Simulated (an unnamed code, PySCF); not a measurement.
# C3H9BO2 at 12 levels of theory: results, times and hardware

C3H9BO2 (SMILES CC(C)B(O)O) has 15 atoms, and is taken here as neutral and with spin multiplicity 1. A run at the CCSD(T)/def2-TZVPP level (312 basis functions) needed 5.5 s in the unnamed code, on one NVIDIA H100 GPU and 2 threads of an AMD EPYC 7R13 (Zen 3).

Neighbour distances include: B–O 1.36 to 1.37 Å, C–C 1.52 to 1.53 Å, B–C 1.58 Å, O–H 0.96 Å. Single points, computed with the unnamed code. Each run used one NVIDIA H100 GPU and 2 threads of an AMD EPYC 7R13 (Zen 3).

| Method | Basis | Energy (hartree) | Correlation energy (hartree) | HOMO–LUMO gap (eV) | Dipole (D) | Wall time | Notes |
| --- | --- | --- | --- | --- | --- | --- | --- |
| PBE-D4 | def2-TZVPP (312 functions) | −294.91443 | – | 6.75 | 1.18 | 2.3 s | also forces |
| r²SCAN-D4 | def2-TZVPP (312 functions) | −295.11618 | – | 7.67 | 1.22 | 2.9 s | also forces |
| B3LYP-D4 | def2-TZVPP (312 functions) | −295.30884 | – | 8.47 | 1.25 | 2.1 s | also forces |
| PBE0-D4 | def2-TZVPP (312 functions) | −294.94410 | – | 9.00 | – | 2.0 s |  |
| ωB97X-V | def2-TZVPP (312 functions) | −295.19031 | – | 13.27 | – | 2.6 s |  |
| B2PLYP | def2-TZVPP (312 functions) | −295.04279 | – | – | – | 3.7 s | 6 frozen orbitals |
| MP2 | def2-QZVPP (612 functions) | −294.70153 | −1.18586 | – | – | 3.5 s | 6 frozen orbitals |
| CCSD(T) | def2-TZVPP (312 functions) | −294.69562 | −1.19389 | – | – | 5.5 s | 6 frozen orbitals |

No ratio to PBE-D4/def2-TZVPP is drawn for the higher levels, because of different settings or a GPU on a shared host.

Another geometry was used too. Neighbour distances include: B–O 1.37 Å, C–C 1.52 to 1.53 Å, B–C 1.58 Å, O–H 0.96 Å. Single points, computed with the unnamed code. Settings: def2-TZVPP (312 functions). Hardware for each run: 4 threads of an Arm Neoverse V2.

| Method | Energy (hartree) | Correlation energy (hartree) | HOMO–LUMO gap (eV) | Wall time | Notes |
| --- | --- | --- | --- | --- | --- |
| LDA | −292.78292 | – | 6.22 | 2.5 s |  |
| RPA@PBE | −295.22383 | −1.78633 | – | 7.0 s | 6 frozen orbitals |

With matching settings and hardware, RPA@PBE took about 2.9 times as long as LDA.

Another geometry was used too. Neighbour distances include: B–O 1.35 to 1.36 Å, C–C 1.53 Å, B–C 1.61 Å, O–H 0.96 Å. NMR calculations, run with PySCF 2.14.0 (with in-house routines). Settings: density fitting. Each run used 1 thread of an Intel Xeon 6975P-C (Granite Rapids).

| Method | Basis | Mean C shielding (ppm) | Mean H shielding (ppm) | HOMO–LUMO gap (eV) | Notes |
| --- | --- | --- | --- | --- | --- |
| PW91 | MINI (39 functions) | 196.1 | 28.71 | 7.43 | continuum solvent, water; also field gradients |
| ωB97X | aug-pcSseg-1 (237 functions) | 169.5 | 30.28 | 11.40 |  |

The CCSD(T)/def2-TZVPP run was launched with `dft run in.yaml --threads 2 --pin off --events-out ev --progress --plain --max-ram 22528MiB --backend cuda --devices 0, --max-vram 18GiB`.

Times are wall-clock times, each measured once on a host shared with other jobs, which makes it rough. Other jobs may have used the GPU too. The unnamed code was a development build of December 2026, and later builds may differ in speed. Unless noted, its times include a search for a lower state from other starts. The results hold for the settings shown, and need not be converged.
